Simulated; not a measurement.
# C6H12N: results and run times by method

C6H12N (SMILES CC1C=CC[NH+]1C) has 19 atoms, and is taken here with a charge of +1 and with spin multiplicity 1. A run at the CCSD(T)/def2-SVP level (158 basis functions) took 50 s, on 4 threads of an Arm Neoverse V1. Every run below took under a minute.

Neighbour distances: C–N 1.49 to 1.54 Å, C–C 1.33 to 1.52 Å, N–H 1.03 Å, C–H 1.09 to 1.10 Å. Single points, computed with an electronic-structure code. Each one ran with 4 threads of an Arm Neoverse V1.
- MP2 (def2-TZVPP, 385 functions; 7 frozen orbitals): 14 s; energy −289.72690 hartree, correlation energy −1.20733 hartree
- CCSD(T) (def2-SVP, 158 functions; 7 frozen orbitals): 50 s; energy −289.31103 hartree, correlation energy −1.10714 hartree

No cost ratio is given, since the runs differ in settings.

Another geometry was used too. Neighbour distances: C–N 1.47 to 1.51 Å, C–C 1.32 to 1.52 Å, N–H 1.03 Å, C–H 1.07 to 1.10 Å. Single point, run with an electronic-structure code. Settings: def2-SVP (158 functions); no search from other starts. r²SCAN-D4 took 2.5 s on 4 threads of an Arm Neoverse V1. Result: energy −289.96565 hartree.

The CCSD(T)/def2-SVP run was launched with `dft run input.yaml --threads 4 --pin off --max-ram 7830MiB --events-out events.jsonl --progress --plain --runs-dir runs`.

Each time is the wall time of a single run on a host shared with other jobs, which makes it rough. The times of the program are those of a development build of December 2026. Unless noted, its times include a search for a lower state from other starts. Results belong to these settings; their convergence is not shown here.
